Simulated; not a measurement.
# Timings for C2H7AlFN: PBE, CCSD(T) and more

C2H7AlFN has 12 atoms, and is taken here as neutral and with spin multiplicity 1. A run at the CCSD(T)/def2-TZVPP level (264 basis functions) finished in 3.3 min, on 4 threads of an Arm Neoverse V1. Every run below took under five minutes.

Neighbour distances include: Al–F 1.68 Å, Al–C 1.98 to 2.08 Å, C–N 1.29 Å, Al–H 1.61 Å. Single points, run with an electronic-structure code. Each one ran with 4 threads of an Arm Neoverse V1.

| Method | Basis | Energy (hartree) | Correlation energy (hartree) | HOMO–LUMO gap (eV) | Dipole (D) | Wall time | Notes |
| --- | --- | --- | --- | --- | --- | --- | --- |
| PBE-D4 | def2-TZVPP (264 functions) | −477.19263 | – | 2.36 | 7.51 | 2.7 s | also forces |
| r²SCAN-D4 | def2-TZVPP (264 functions) | −477.45458 | – | 2.83 | 7.64 | 5.0 s | also forces |
| PBE0-D4 | def2-TZVPP (264 functions) | −477.23117 | – | 4.69 | – | 3.0 s |  |
| ωB97M-V | def2-TZVPP (264 functions) | −477.49263 | – | 9.18 | 7.82 | 12 s | also forces |
| ωB97X-V | def2-TZVPP (264 functions) | −477.48784 | – | 9.45 | – | 8.5 s |  |
| B2PLYP | def2-TZVPP (264 functions) | −477.31455 | – | – | – | 6.0 s | 9 frozen orbitals |
| MP2 | def2-QZVPP (508 functions) | −476.74676 | −0.94988 | – | – | 24 s | 9 frozen orbitals |
| CCSD(T) | def2-TZVPP (264 functions) | −476.73643 | −0.95838 | – | – | 3.3 min | 9 frozen orbitals |

At the same numerical settings on the same kind of machine, r²SCAN-D4/def2-TZVPP took about 1.9 times as long as PBE-D4/def2-TZVPP, and ωB97M-V/def2-TZVPP about 4.5 times. No ratio to PBE-D4/def2-TZVPP is drawn for the other higher levels, since the runs differ in settings.

The CCSD(T)/def2-TZVPP run was launched with `dft run in.yaml --threads 4 --pin off --events-out ev --progress --plain --max-ram 10444MiB`.

Each time is the wall time of a single run on a shared host, where other jobs can slow it. The program was a development build of December 2026, and later builds may differ in speed. Unless noted, its times include a search for a lower state from other starts. Results belong to these settings; their convergence is not shown here.
